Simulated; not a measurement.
# AlSnH3SO at 2 levels of theory: results, times and hardware

AlSnH3SO has 7 atoms, and is taken here as neutral and with spin multiplicity 1. A run at the r²SCAN-D4/def2-SVP level (91 basis functions) finished in 1.4 s, on 1 thread of an Intel Xeon 6975P-C (Granite Rapids).

Neighbour distances include: Sn–S 2.30 Å, Al–Sn 3.11 Å, Al–S 2.42 Å, Al–O 1.64 Å. Single points, run with an electronic-structure code. Each one ran with 1 thread of an Intel Xeon 6975P-C (Granite Rapids).

| Method | Basis | Energy (hartree) | Wall time | Notes |
| --- | --- | --- | --- | --- |
| r²SCAN-D4 | def2-SVP (91 functions) | −931.78489 | 1.4 s | no search from other starts; core potential |
| HF | STO-3G (53 functions) | −6671.06782 | 0.54 s |  |

No ratio is drawn from the two times, since the runs differ in settings.

The r²SCAN-D4/def2-SVP run was launched with `dft run input.yaml --threads 1 --pin off --max-ram 2610MiB --events-out events.jsonl --progress --plain --runs-dir runs`.

Times are wall-clock times, each measured once on a host shared with other jobs, which makes it rough. The program was a development build of December 2026, and later builds may differ in speed. Unless noted, its times include a search for a lower state from other starts. Results belong to these settings; their convergence is not shown here.
